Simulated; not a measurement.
# Timings for C3H2FNa: r²SCAN, CCSD(T) and more

C3H2FNa has 7 atoms, and is taken here as neutral and with spin multiplicity 1. A run at the CCSD(T)/def2-SVP level (81 basis functions) took 7.8 s, on 1 thread of an Arm Neoverse V1. Every run below took under ten seconds.

Neighbour distances: Na–C 2.30 to 2.91 Å, C–F 1.37 Å, C–C 1.30 to 1.33 Å, C–H 1.09 to 1.10 Å. Single points, computed with an electronic-structure code. Each one ran with 1 thread of an Arm Neoverse V1.

| Method | Basis | Energy (hartree) | Correlation energy (hartree) | Wall time | Notes |
| --- | --- | --- | --- | --- | --- |
| MP2 | def2-TZVPP (184 functions) | −376.93898 | −0.89015 | 5.4 s | 5 frozen orbitals |
| CCSD(T) | def2-SVP (81 functions) | −376.35621 | −0.62250 | 7.8 s | 5 frozen orbitals |

No cost ratio is given, since the runs differ in settings.

Another geometry was used too. Neighbour distances: Na–C 2.29 to 2.98 Å, C–F 1.41 Å, C–C 1.27 to 1.32 Å, C–H 1.08 Å. Single point, run with an electronic-structure code. Settings: def2-SVP (81 functions); no search from other starts. r²SCAN-D4 took 2.8 s on 1 thread of an Arm Neoverse V1. Result: energy −377.19677 hartree.

The CCSD(T)/def2-SVP run was launched with `dft run input.yaml --threads 1 --pin off --max-ram 2610MiB --events-out events.jsonl --progress --plain --runs-dir runs`.

Each time is the wall time of a single run on a shared host, where other jobs can slow it. The program was a development build of December 2026, and later builds may differ in speed. Unless noted, its times include a search for a lower state from other starts. The results hold for the settings shown, and need not be converged.
